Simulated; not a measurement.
# The cost of calculations on RuPt2

The system is a crystal of composition RuPt2. A run at the r²SCAN level (6 atoms, 18×18×4 k mesh) took 1.8 min, on 1 thread of an Intel Xeon 6975P-C (Granite Rapids).

Cell: 6 atoms, space group P6_3/mmc, edges of 2.776, 2.776 and 13.515 Å, angles of 90°, 90° and 120°, 15.04 Å³ per atom. Single points with forces, stress, bands on a path, DOS, Bader charges, populations and fields on a grid, run with an electronic-structure code. Settings: an 18×18×4 k mesh; no spin polarisation. Each run used 1 thread of an Intel Xeon 6975P-C (Granite Rapids).

| Method | Basis | Gap (eV) | Pressure (GPa) | Largest force (eV/Å) | Wall time |
| --- | --- | --- | --- | --- | --- |
| PBE | PAW, 420 eV | none | 0.0 | 0.000 | 63 s |
| r²SCAN | PAW, 500 eV | none | −6.0 | 0.077 | 1.8 min |

No ratio is drawn from the two times, since the runs differ in settings.

The r²SCAN run was launched with `dft run input.yaml --threads 1 --pin off --max-ram 2560MiB --backend cpu --events-out ev --progress --plain --runs-dir out`.

Each time is the wall time of a single run on a host shared with other jobs, which makes it rough. The times of the program are those of a development build of December 2026. Results belong to these settings; their convergence is not shown here.
